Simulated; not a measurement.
# The cost of calculations on CH5AlBeO2

CH5AlBeO2 (SMILES [BeH][O][AlH][O]C) has 10 atoms, and is taken here as neutral and with spin multiplicity 1. A run at the r²SCAN-D4/def2-SVP level (94 basis functions) needed 1.6 s, on 2 threads of an Arm Neoverse V2. Every run below took under ten seconds.

Neighbour distances include: Al–O 1.65 to 1.67 Å, C–O 1.40 Å, Be–O 1.41 Å, Al–H 1.50 Å. Single points, computed with an electronic-structure code. Hardware for each run: 2 threads of an Arm Neoverse V2.

| Method | Basis | Energy (hartree) | Wall time | Notes |
| --- | --- | --- | --- | --- |
| r²SCAN-D4 | def2-SVP (94 functions) | −448.49732 | 1.6 s | no search from other starts |
| HF | STO-3G (34 functions) | −441.60763 | 0.18 s |  |

No ratio is drawn from the two times, since the runs differ in settings.

The r²SCAN-D4/def2-SVP run was launched with `dft run input.yaml --threads 2 --pin off --max-ram 4350MiB --events-out events.jsonl --progress --plain --runs-dir runs`.

Times are wall-clock times, each measured once on a host shared with other jobs, which makes it rough. The program was a development build of December 2026, and later builds may differ in speed. Unless noted, its times include a search for a lower state from other starts. The results hold for the settings shown, and need not be converged.
